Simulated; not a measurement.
# The cost of calculations on BH5SO3

BH5SO3 has 10 atoms, and is taken here as neutral and with spin multiplicity 1. A geometry optimisation at the B3LYP/def2-SVP level (99 basis functions) finished in 19 s, on 2 threads of an Intel Xeon Platinum 8375C (Ice Lake). Every run below took under a minute.

Neighbour distances at the start: B–S 1.87 Å, B–O 1.36 Å, S–H 1.35 Å, O–H 0.96 to 0.99 Å. No bond of normal length joins BH3SO2 and H2O, which come within 2.49 Å. Geometry optimisation, run with an electronic-structure code. Settings: def2-SVP (99 functions). B3LYP took 19 s on 2 threads of an Intel Xeon Platinum 8375C (Ice Lake). Result: energy −651.56052 hartree, dipole 2.68 D.

Neighbour distances at the start: B–S 1.88 Å, B–O 1.37 to 1.38 Å, S–H 1.36 Å, O–H 0.98 to 0.99 Å. No bond of normal length joins BH3SO2 and H2O, which come within 2.53 Å. Geometry optimisation, run with an electronic-structure code. Settings: def2-mTZVP (128 functions). PBE-D4 took 21 s on 4 threads of an Arm Neoverse V2. Result: energy −651.50744 hartree, dipole 2.47 D.

The B3LYP/def2-SVP run was launched with `dft run input.yaml --threads 2 --pin off --max-ram 3072MiB --backend cpu --events-out ev --progress --plain --runs-dir out`.

Each time is the wall time of a single run on a shared host, where other jobs can slow it. The times of the program are those of a development build of December 2026. Unless noted, its times include a search for a lower state from other starts. Results belong to these settings; their convergence is not shown here.
